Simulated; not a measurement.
# Timings for GaHOCl: PBE, CCSD(T) and more

GaHOCl has 4 atoms, and is taken here with a charge of +1 and with spin multiplicity 1. A run at the CCSD(T)/def2-TZVPP level (135 basis functions) finished in 15 s, on 1 thread of an Arm Neoverse V1.

Neighbour distances: Ga–Cl 2.52 Å, Ga–O 1.76 Å, O–Cl 1.76 Å, Ga–H 1.52 Å. Single points, run with an electronic-structure code. Settings: def2-TZVPP (135 functions). Each one ran with 1 thread of an Arm Neoverse V1.

| Method | Energy (hartree) | Correlation energy (hartree) | Wall time | Notes |
| --- | --- | --- | --- | --- |
| PBE | −2460.01671 | – | 2.1 s |  |
| SVWN5 | −2455.53771 | – | 1.3 s |  |
| r²SCAN | −2460.48573 | – | 4.8 s |  |
| HF | −2457.88852 | – | 2.1 s |  |
| B3LYP | −2460.62664 | – | 3.9 s |  |
| PBE0-D4 | −2460.08023 | – | 3.6 s |  |
| ωB97M-V | −2460.41772 | – | 11 s |  |
| B2PLYP | −2460.02510 | – | 6.3 s | 15 frozen orbitals |
| MP2 | −2458.52118 | −0.63264 | 3.9 s | 15 frozen orbitals |
| CCSD(T) | −2458.56259 | −0.67404 | 15 s | 15 frozen orbitals |

With matching settings and hardware, r²SCAN took about 2.2 times as long as PBE, ωB97M-V about 5.2 times and B2PLYP about 2.9 times. No ratio to PBE is drawn for MP2 or CCSD(T), since the runs differ in settings. MP2 gives 94 % of the correlation energy of CCSD(T).

The CCSD(T) run was launched with `dft run job.yaml --threads 1 --pin off --max-ram 3480MiB --events-out events.jsonl --progress --plain --runs-dir runs`.

Each time is the wall time of a single run on a host shared with other jobs, which makes it rough. The program was a development build of December 2026, and later builds may differ in speed. Unless noted, its times include a search for a lower state from other starts. Results belong to these settings; their convergence is not shown here.
